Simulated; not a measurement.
# CH5AlO2Si at 8 levels of theory: results, times and hardware

CH5AlO2Si (SMILES [OH][Al]1[O]C[SiH2]1) has 10 atoms, and is taken here as neutral and with spin multiplicity 1. A run at the CCSD(T)/def2-TZVPP level (247 basis functions) needed 2.1 min, on 4 threads of an Arm Neoverse V1. Every run below took under five minutes.

Neighbour distances include: Al–Si 2.40 Å, Al–O 1.68 to 1.72 Å, Si–C 1.93 Å, C–O 1.44 Å. Single points, run with an electronic-structure code. Each run used 4 threads of an Arm Neoverse V1.

| Method | Basis | Energy (hartree) | Correlation energy (hartree) | HOMO–LUMO gap (eV) | Dipole (D) | Wall time | Notes |
| --- | --- | --- | --- | --- | --- | --- | --- |
| PBE-D4 | def2-TZVPP (247 functions) | −723.16757 | – | 4.57 | 2.05 | 2.8 s | also forces |
| r²SCAN-D4 | def2-TZVPP (247 functions) | −723.51102 | – | 5.00 | 2.14 | 6.0 s | also forces |
| B3LYP-D4 | def2-TZVPP (247 functions) | −723.71714 | – | 6.08 | 2.33 | 5.5 s | also forces |
| PBE0-D4 | def2-TZVPP (247 functions) | −723.21960 | – | 6.42 | – | 3.6 s |  |
| ωB97X-V | def2-TZVPP (247 functions) | −723.50926 | – | 10.60 | – | 8.5 s |  |
| B2PLYP | def2-TZVPP (247 functions) | −723.28998 | – | – | – | 6.5 s | 13 frozen orbitals |
| MP2 | def2-QZVPP (461 functions) | −722.45589 | −0.90434 | – | – | 19 s | 13 frozen orbitals |
| CCSD(T) | def2-TZVPP (247 functions) | −722.43343 | −0.90703 | – | – | 2.1 min | 13 frozen orbitals |

On like hardware and at like settings, r²SCAN-D4/def2-TZVPP took about 2.1 times as long as PBE-D4/def2-TZVPP, and B3LYP-D4/def2-TZVPP about 2.0 times. No ratio to PBE-D4/def2-TZVPP is drawn for the other higher levels, since the runs differ in settings.

The CCSD(T)/def2-TZVPP run was launched with `dft run in.yaml --threads 4 --pin off --events-out ev --progress --plain --max-ram 10444MiB`.

Times are wall-clock times, each measured once on a host shared with other jobs, which makes it rough. The times of the program are those of a development build of December 2026. Unless noted, its times include a search for a lower state from other starts. The results hold for the settings shown, and need not be converged.
